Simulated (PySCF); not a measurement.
# CH8N2O at 2 levels of theory: results, times and hardware

CH8N2O (SMILES C=O.N.N) has 12 atoms, and is taken here as neutral and with spin multiplicity 1. An NMR calculation at the PBE0/pcSseg-2 level (256 basis functions) needed 63 s in PySCF, on 1 thread of an Intel Xeon at 2.5 GHz.

Neighbour distances: C–O 1.21 Å, N–H 1.02 to 1.03 Å, C–H 1.11 to 1.12 Å. No bond of normal length joins CH2O, NH3 and NH3, which come within 2.12 Å. TDDFT calculation with polarisability, computed with PySCF 2.14.0 (with in-house routines). Settings: def2-SVPD (147 functions); density fitting. CAM-B3LYP (6 singlets and 2 triplets) took 32 s on 1 thread of an Intel Xeon at 2.5 GHz. Result: lowest singlet excitation 3.94 eV, HOMO–LUMO gap 8.64 eV.

The geometry is the same as above. NMR calculation with field gradients, computed with PySCF 2.14.0 (with in-house routines). Settings: pcSseg-2 (256 functions); density fitting. PBE0 took 63 s on 1 thread of an Intel Xeon at 2.5 GHz. Result: mean C shielding −37.0 ppm, mean H shielding 27.84 ppm, HOMO–LUMO gap 5.96 eV.

Times are wall-clock times, each measured once on a host shared with other jobs, which makes it rough. Results belong to these settings; their convergence is not shown here.
